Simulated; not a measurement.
# Timings for ZrNbTe3: PBE and r²SCAN

The system is a crystal of composition ZrNbTe3. A run at the r²SCAN level (10 atoms, 6×8×4 k mesh) finished in 85 s, on 1 thread of an Intel Xeon 6975P-C (Granite Rapids). Every run below took under five minutes.

Cell: 10 atoms, space group P2_1/m, edges of 6.732, 3.849 and 10.633 Å, angles of 90°, 104.6° and 90°, 26.67 Å³ per atom. Single points with forces and stress, computed with an electronic-structure code. Settings: a 6×8×4 k mesh; no spin polarisation. Each one ran with 1 thread of an Intel Xeon 6975P-C (Granite Rapids).
- PBE (plane waves to 420 eV with PAW; also bands on a path, DOS, Bader charges, populations and fields on a grid): 3.9 min; no gap, pressure 0.0 GPa, largest force 0.007 eV/Å
- r²SCAN (plane waves to 500 eV with PAW): 85 s; no gap, pressure 0.0 GPa, largest force 0.248 eV/Å

No cost ratio is given, since the runs differ in settings.

The r²SCAN run was launched with `dft run input.yaml --threads 1 --pin off --max-ram 2560MiB --backend cpu --events-out ev --progress --plain --runs-dir out`.

Each time is the wall time of a single run on a host shared with other jobs, which makes it rough. The program was a development build of December 2026, and later builds may differ in speed. Results belong to these settings; their convergence is not shown here.
